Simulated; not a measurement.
# How long does r²SCAN take for CHNP?

CHNP (SMILES C1=N[P]1) has 4 atoms, and is taken here as neutral and with spin multiplicity 2. A run at the r²SCAN-D4/def2-SVP level (51 basis functions) finished in 3.3 s, on 1 thread of an Arm Neoverse N1. Every run below took under ten seconds.

Neighbour distances: P–N 1.82 Å, C–P 1.74 Å, C–N 1.27 Å, C–H 1.07 Å. Single points, computed with an electronic-structure code. Settings: unrestricted. Each one ran with 1 thread of an Arm Neoverse N1.
- r²SCAN-D4 (def2-SVP, 51 functions; no search from other starts): 3.3 s; energy −434.45925 hartree
- HF (STO-3G, 20 functions): 0.37 s; energy −428.54463 hartree

No ratio is drawn from the two times, since the runs differ in settings. ⟨S²⟩ of the unrestricted determinant reaches 1.01, against 0.75 for a pure spin state.

The r²SCAN-D4/def2-SVP run was launched with `dft run input.yaml --threads 1 --pin off --max-ram 2610MiB --events-out events.jsonl --progress --plain --runs-dir runs`.

Times are wall-clock times, each measured once on a host shared with other jobs, which makes it rough. The program was a development build of December 2026, and later builds may differ in speed. Unless noted, its times include a search for a lower state from other starts. The results hold for the settings shown, and need not be converged.
